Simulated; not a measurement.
# How long does PBE0 take for Mo2P2?

Mo2P2 has 4 atoms, and is taken here as neutral and with spin multiplicity 1. A run at the PBE0-D4/def2-TZVP level (154 basis functions) finished in 4.0 s, on 4 threads of an Arm Neoverse V2, building on an earlier run. Every run below took under a minute.

Neighbour distances: Mo–Mo 2.06 Å, Mo–P 2.34 to 2.53 Å, P–P 2.12 Å. Single points, run with an electronic-structure code. Settings: def2-TZVP (154 functions); no search from other starts; core potential; started from an earlier run. Each run used 4 threads of an Arm Neoverse V2.

| Method | Energy (hartree) | HOMO–LUMO gap (eV) | Dipole (D) | Wall time | Notes |
| --- | --- | --- | --- | --- | --- |
| PBE-D4 | −818.87651 | 0.60 | 3.78 | 2.5 s | also forces |
| B97M-V | −818.90689 | 0.72 | – | 9.0 s |  |
| r²SCAN-D4 | −819.10745 | 0.82 | – | 5.5 s |  |
| PBE0-D4 | −818.79379 | 2.16 | – | 4.0 s |  |
| ωB97M-V | −818.80316 | 5.81 | – | 37 s |  |

No ratio to PBE-D4 is drawn for the higher levels, since the runs differ in settings.

The PBE0-D4 run was launched with `dft run in.yaml --threads 4 --pin off --events-out ev --progress --plain --max-ram 3916MiB`.

Each time is the wall time of a single run on a shared host, where other jobs can slow it. The program was a development build of December 2026, and later builds may differ in speed. Results belong to these settings; their convergence is not shown here.
